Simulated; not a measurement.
# What r²SCAN and PBE0 cost for B2H2F

B2H2F (SMILES [BH2-]=BF) has 5 atoms, and is taken here with a charge of −1 and with spin multiplicity 3, which need not be its ground state. A run at the PBE0/def2-TZVPD level (132 basis functions) needed 16 s, on 2 threads of an Arm Neoverse V1. Every run below took under a minute.

Neighbour distances: B–F 1.33 Å, B–B 1.52 Å, B–H 1.21 Å. Single point, computed with an electronic-structure code. Settings: def2-TZVPD (132 functions); unrestricted. PBE0 took 16 s on 2 threads of an Arm Neoverse V1. Result: energy −150.57694 hartree.

Another geometry was used too. Neighbour distances: B–F 1.41 Å, B–B 1.48 Å, B–H 1.24 Å. Single point, run with an electronic-structure code. Settings: def2-SVPD (79 functions); unrestricted; no search from other starts. r²SCAN-D4 took 1.3 s on 2 threads of an Arm Neoverse V1. Result: energy −150.48931 hartree.

The PBE0/def2-TZVPD run was launched with `dft run input.yaml --threads 2 --pin off --max-ram 4350MiB --events-out events.jsonl --progress --plain --runs-dir runs`.

Times are wall-clock times, each measured once on a shared host, where other jobs can slow it. The program was a development build of December 2026, and later builds may differ in speed. Unless noted, its times include a search for a lower state from other starts. The results hold for the settings shown, and need not be converged.
